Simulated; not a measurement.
# Ti2OsCo: results and run times by method

The system is a crystal of composition Ti2OsCo. A relaxation of cell and atoms at the r²SCAN level (4 atoms, 14×14×14 k mesh) needed 5.3 min, on 1 thread of an Arm Neoverse V1.

Starting cell: 4 atoms, space group Fm-3m, edges of 4.309 Å, angles of 60°, 14.14 Å³ per atom. Relaxations of cell and atoms, run with an electronic-structure code. Further output: populations. Settings: a 14×14×14 k mesh; spin-polarised. Each run used 1 thread of an Arm Neoverse V1.
- PBE (plane waves to 420 eV with PAW): 2.1 min; relaxed volume 14.18 Å³/atom, no gap, net moment 0.91 μB
- r²SCAN (plane waves to 500 eV with PAW): 5.3 min; relaxed volume 14.09 Å³/atom, no gap, net moment 0.96 μB

No ratio is drawn from the two times, since the runs differ in settings.

The r²SCAN run was launched with `dft run input.yaml --threads 1 --pin off --max-ram 2560MiB --backend cpu --events-out ev --progress --plain --runs-dir out`.

Each time is the wall time of a single run on a host shared with other jobs, which makes it rough. The times of the program are those of a development build of December 2026. With spin, its times can include a search for a lower state. Some runs may not have reached the lowest state. The results hold for the settings shown, and need not be converged.
